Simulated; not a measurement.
# C2H7BFN at 11 levels of theory: results, times and hardware

C2H7BFN (SMILES BNC(C)F) has 12 atoms, and is taken here as neutral and with spin multiplicity 1. A run at the CCSD(T)/def2-TZVPP level (253 basis functions) took 3.3 min, on 4 threads of an Arm Neoverse V1.

Neighbour distances include: C–F 1.39 Å, C–N 1.42 Å, B–N 1.39 Å, C–C 1.51 Å. Single points, computed with an electronic-structure code. Hardware for each run: 4 threads of an Arm Neoverse V1.

| Method | Basis | Energy (hartree) | Correlation energy (hartree) | HOMO–LUMO gap (eV) | Dipole (D) | Wall time | Notes |
| --- | --- | --- | --- | --- | --- | --- | --- |
| LDA | def2-TZVPP (253 functions) | −257.88171 | – | 6.17 | – | 1.8 s |  |
| BLYP-D4 | def2-TZVPP (253 functions) | −259.93931 | – | 6.21 | – | 2.9 s |  |
| B97M-V | def2-TZVPP (253 functions) | −259.97572 | – | 6.85 | – | 11 s |  |
| r²SCAN-D4 | def2-TZVPP (253 functions) | −259.87093 | – | 6.86 | 2.11 | 6.0 s | also forces |
| HSE06-D4 | def2-TZVPP (253 functions) | −259.70732 | – | 7.77 | – | 4.3 s |  |
| PBE0-D4 | def2-TZVPP (253 functions) | −259.72161 | – | 8.55 | – | 3.8 s |  |
| r²SCAN0-D4 | def2-TZVPP (253 functions) | −259.84420 | – | 8.97 | – | 6.5 s |  |
| B2PLYP | def2-TZVPP (253 functions) | −259.81193 | – | – | – | 7.0 s | 5 frozen orbitals |
| MP2 | def2-QZVPP (495 functions) | −259.51571 | −0.97596 | – | – | 39 s | 5 frozen orbitals |
| RPA@PBE | def2-TZVPP (253 functions) | −259.95566 | −1.48121 | – | – | 7.5 s | 5 frozen orbitals |
| CCSD(T) | def2-TZVPP (253 functions) | −259.51028 | −0.98254 | – | – | 3.3 min | 5 frozen orbitals |

On like hardware and at like settings, B2PLYP/def2-TZVPP took about 0.64 times as long as B97M-V/def2-TZVPP, and CCSD(T)/def2-TZVPP about 18 times. A ratio under one can come from fewer iterations or a quieter host. No ratio to B97M-V/def2-TZVPP is drawn for the other higher levels, because of different settings or possibly different loads on the hosts.

Each time is the wall time of a single run on a shared host, where other jobs can slow it. The times of the program are those of a development build of December 2026. Unless noted, its times include a search for a lower state from other starts. The results hold for the settings shown, and need not be converged.
